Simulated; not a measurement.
How long does CCSD(T) take for CH6GaN?

CH6GaN has 9 atoms, and is taken here with a charge of +1 and with spin multiplicity 2. A run at the CCSD(T)/def2-TZVPP level (194 basis functions) finished in 3.2 min, on 4 threads of an Arm Neoverse V1.

Neighbour distances include: Ga–N 1.81 Å, C–N 1.44 Å, Ga–H 1.56 Å, N–H 1.01 Å. Single points, run with an electronic-structure code. Settings: unrestricted. Each run used 4 threads of an Arm Neoverse V1.

Method     Basis                       Energy (hartree)  Correlation energy (hartree)  Wall time  Notes
PBE-D4     def2-TZVPP (194 functions)  −2020.61133       –                             4.0 s
r²SCAN-D4  def2-TZVPP (194 functions)  −2020.96525       –                             6.5 s
B3LYP-D4   def2-TZVPP (194 functions)  −2021.09519       –                             3.7 s
PBE0-D4    def2-TZVPP (194 functions)  −2020.66484       –                             3.4 s
ωB97M-V    def2-TZVPP (194 functions)  −2020.86744       –                             14 s
B2PLYP     def2-TZVPP (194 functions)  −2020.57816       –                             11 s       11 frozen orbitals
MP2        def2-QZVPP (383 functions)  −2019.70383       −0.84022                      42 s       11 frozen orbitals
CCSD(T)    def2-TZVPP (194 functions)  −2019.44335       −0.62591                      3.2 min    11 frozen orbitals

No ratio to PBE-D4/def2-TZVPP is drawn for the higher levels, because of different settings or searches for a lower state.

The CCSD(T)/def2-TZVPP run was launched with:
    dft run in.yaml --threads 4 --pin off --events-out ev --progress --plain --max-ram 10444MiB

Times are wall-clock times, each measured once on a shared host, where other jobs can slow it. The times of the program are those of a development build of December 2026. Unless noted, its times include a search for a lower state from other starts. The results hold for the settings shown, and need not be converged.
